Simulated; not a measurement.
The cost of calculations on CH5AlB

CH5AlB has 8 atoms, and is taken here as neutral and with spin multiplicity 2. A run at the CCSD(T)/def2-TZVPP level (174 basis functions) took 81 s, on 2 threads of an Arm Neoverse V1.

Neighbour distances include: Al–C 1.96 Å, Al–B 2.33 Å, B–C 1.47 Å, Al–H 1.58 to 1.59 Å. Single points, computed with an electronic-structure code. Settings: def2-TZVPP (174 functions); unrestricted. Each one ran with 2 threads of an Arm Neoverse V1.

Method     Energy (hartree)  Correlation energy (hartree)  Wall time  Notes
PBE-D4     −308.08486        –                             3.0 s
r²SCAN-D4  −308.25778        –                             7.5 s
B3LYP-D4   −308.36980        –                             4.2 s
PBE0-D4    −308.12352        –                             4.3 s
ωB97M-V    −308.26144        –                             15 s
CCSD(T)    −307.72173        −0.39027                      81 s       7 frozen orbitals

No ratio to PBE-D4 is drawn for the higher levels, because of different settings or searches for a lower state.

The CCSD(T) run was launched with:
    dft run in.yaml --threads 2 --pin off --events-out ev --progress --plain --max-ram 4352MiB

Each time is the wall time of a single run on a shared host, where other jobs can slow it. The program was a development build of December 2026, and later builds may differ in speed. Unless noted, its times include a search for a lower state from other starts. Results belong to these settings; their convergence is not shown here.
